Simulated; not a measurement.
The cost of calculations on C2H9BSSi

C2H9BSSi has 14 atoms, and is taken here as neutral and with spin multiplicity 3, which need not be its ground state. A run at the PBE0/def2-TZVPD level (281 basis functions) finished in 30 s, on 4 threads of an Arm Neoverse V1.

Neighbour distances include: Si–S 2.26 Å, B–S 2.07 Å, Si–C 1.87 Å, B–Si 1.95 Å. Single point with forces, computed with an electronic-structure code. Settings: cc-pVTZ (284 functions); restricted open-shell. HF took 13 s on 4 threads of an Arm Neoverse V1. Result: energy −792.01812 hartree, dipole 2.37 D.

Another geometry was used too. Neighbour distances include: Si–S 2.10 Å, B–S 2.09 Å, Si–C 2.19 Å, B–Si 2.02 Å. No bond of normal length joins C2H8BSSi and H, which come within 1.64 Å. The geometry need not be a minimum. Single point, computed with an electronic-structure code. Settings: def2-TZVPD (281 functions); unrestricted. PBE0 took 30 s on 4 threads of an Arm Neoverse V1. Result: energy −793.41030 hartree.

The PBE0/def2-TZVPD run was launched with:
    dft run in.yaml --threads 4 --pin off --events-out ev --progress --plain --max-ram 10444MiB

Each time is the wall time of a single run on a host shared with other jobs, which makes it rough. The program was a development build of December 2026, and later builds may differ in speed. Unless noted, its times include a search for a lower state from other starts. Results belong to these settings; their convergence is not shown here.
